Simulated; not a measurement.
How long does HSE06 take for Mo33S64?

The system is a supercell of composition Mo33S64 with a charge of +2 per cell. A run at the HSE06 level (97 atoms, 1×1×1 shifted k mesh) took 83 s, on one NVIDIA H100 GPU and 4 threads of an AMD EPYC 7R13 (Zen 3), building on an earlier run. Every run below took under five minutes.

Cell: 97 atoms, edges of 12.489, 12.489 and 12.083 Å, angles of 90°, 90° and 120°, 16.83 Å³ per atom. Single points with forces, run with an electronic-structure code. Settings: a 1×1×1 shifted k mesh; no spin polarisation. Each one ran with one NVIDIA H100 GPU and 4 threads of an AMD EPYC 7R13 (Zen 3).

Method  Basis                         Gap (eV)  Largest force (eV/Å)  Wall time  Notes
PBE     PAW (an earlier set), 420 eV  0.08      0.013                 2.0 s      started from an earlier run
r²SCAN  PAW (an earlier set), 500 eV  0.29      0.231                 7.3 s
HSE06   PAW (an earlier set), 420 eV  1.13      0.593                 83 s       started from an earlier run; also populations and analysis of states

No ratio to PBE is drawn for r²SCAN or HSE06, since the runs differ in settings. The gap is 1.05 eV wider with HSE06 than with PBE.

Times are wall-clock times, each measured once on a shared host, where other jobs can slow it. Other jobs may have used the GPU too. The program was a development build of December 2026, and later builds may differ in speed. Gaps lie between the cell's highest filled and lowest empty level on the k mesh. The results hold for the settings shown, and need not be converged.
